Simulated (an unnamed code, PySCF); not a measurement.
# C5H14N at 5 levels of theory: results, times and hardware

C5H14N (SMILES C[NH2+]C(C)(C)C) has 20 atoms, and is taken here with a charge of +1 and with spin multiplicity 1. A run at the CCSD(T)/def2-SVP level (154 basis functions) took 35 s in the unnamed code, on 4 threads of an Arm Neoverse V2.

Neighbour distances: C–N 1.48 to 1.53 Å, C–C 1.52 to 1.53 Å, N–H 1.03 Å, C–H 1.09 Å. NMR calculations with field gradients, computed with PySCF 2.14.0 (with in-house routines). Settings: pcSseg-1 (172 functions); density fitting. Each one ran with 1 thread of an Arm Neoverse V1.

| Method | Mean C shielding (ppm) | Mean H shielding (ppm) | HOMO–LUMO gap (eV) |
| --- | --- | --- | --- |
| OLYP | 148.0 | 29.36 | 7.77 |
| PBE0 | 151.5 | 29.35 | 10.19 |

Another geometry was used too. Neighbour distances: C–N 1.50 to 1.56 Å, C–C 1.53 Å, N–H 1.03 Å, C–H 1.10 Å. Single points, computed with the unnamed code. Hardware for each run: 4 threads of an Arm Neoverse V2.

| Method | Basis | Energy (hartree) | Correlation energy (hartree) | Wall time | Notes |
| --- | --- | --- | --- | --- | --- |
| MP2 | def2-TZVPP (382 functions) | −252.92751 | −1.09796 | 9.6 s | 6 frozen orbitals |
| CCSD(T) | def2-SVP (154 functions) | −252.56823 | −1.01328 | 35 s | 6 frozen orbitals |

No ratio is drawn from the two times, since the runs differ in settings.

Another geometry was used too. Neighbour distances: C–N 1.48 to 1.53 Å, C–C 1.52 Å, N–H 1.03 Å, C–H 1.09 Å. Single point, computed with the unnamed code. Settings: def2-SVP (154 functions); no search from other starts. r²SCAN-D4 took 1.9 s on 4 threads of an Arm Neoverse V2. Result: energy −253.14213 hartree.

The CCSD(T)/def2-SVP run was launched with `dft run input.yaml --threads 4 --pin off --max-ram 7830MiB --events-out events.jsonl --progress --plain --runs-dir runs`.

Times are wall-clock times, each measured once on a shared host, where other jobs can slow it. The unnamed code was a development build of December 2026, and later builds may differ in speed. Unless noted, its times include a search for a lower state from other starts. The results hold for the settings shown, and need not be converged.
